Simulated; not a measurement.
# The cost of calculations on CHLiSi

CHLiSi (SMILES [Li][C]#[SiH]) has 4 atoms, and is taken here as neutral and with spin multiplicity 1. A run at the CCSD(T)/def2-TZVPP level (106 basis functions) took 60 s, on 2 threads of an Intel Xeon at 2.5 GHz. Every run below took under five minutes.

Neighbour distances: Si–C 1.70 Å, Li–C 1.89 Å, Si–H 1.50 Å. The geometry need not be a minimum. Single points with forces, computed with an electronic-structure code. Settings: def2-TZVPP (106 functions). Hardware for each run: 2 threads of an Intel Xeon at 2.5 GHz.

| Method | Energy (hartree) | Correlation energy (hartree) | HOMO–LUMO gap (eV) | Dipole (D) | Wall time | Notes |
| --- | --- | --- | --- | --- | --- | --- |
| PBE-D4 | −335.37532 | – | – | 5.14 | 6.0 s |  |
| r²SCAN-D4 | −335.53463 | – | – | 5.26 | 9.1 s |  |
| PBE0-D4 | −335.39487 | – | 4.18 | 5.09 | 6.5 s |  |
| ωB97M-V | −335.54028 | – | – | 4.98 | 19 s |  |
| CCSD(T) | −335.04740 | −0.37025 | – | – | 60 s | 6 frozen orbitals |

No ratio to PBE-D4 is drawn for the higher levels, because of possibly different loads on the hosts. A busy host probably lengthened the runs of PBE-D4 and PBE0-D4.

The CCSD(T) run was launched with `dft run in.yaml --threads 2 --pin off --events-out ev --progress --plain --max-ram 3481MiB`.

Times are wall-clock times, each measured once on a shared host, where other jobs can slow it. The times of the program are those of a development build of December 2026. Unless noted, its times include a search for a lower state from other starts. Results belong to these settings; their convergence is not shown here.
